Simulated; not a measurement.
# What r²SCAN and HSE06 cost for Zn16Si16P32O

The system is a supercell of composition Zn16Si16P32O. A run at the HSE06 level (65 atoms, 1×1×1 shifted k mesh) needed 19 s, on one NVIDIA GB200 GPU and 8 threads of an Arm Neoverse V2. Every run below took under a minute.

Cell: 65 atoms, edges of 10.705, 10.705 and 10.445 Å, angles of 90°, 18.41 Å³ per atom. Single points with forces, populations and analysis of states, run with an electronic-structure code. Settings: a 1×1×1 shifted k mesh; no spin polarisation; symmetry off. Each run used one NVIDIA GB200 GPU and 8 threads of an Arm Neoverse V2.
- r²SCAN (plane waves to 500 eV with PAW): 4.2 s; gap 2.16 eV, largest force 0.457 eV/Å
- HSE06 (plane waves to 420 eV with PAW): 19 s; gap 2.65 eV, largest force 0.730 eV/Å

No ratio is drawn from the two times, since the runs differ in settings.

The HSE06 run was launched with `dft run in.yaml --threads 8 --pin off --max-ram 118750MiB --runs-dir r --events-out ev --progress --plain --backend cuda --devices 0, --max-vram 170GiB`.

Times are wall-clock times, each measured once on a shared host, where other jobs can slow it. Other jobs may have used the GPU too. The program was a development build of December 2026, and later builds may differ in speed. Gaps lie between the cell's highest filled and lowest empty level on the k mesh. Results belong to these settings; their convergence is not shown here.
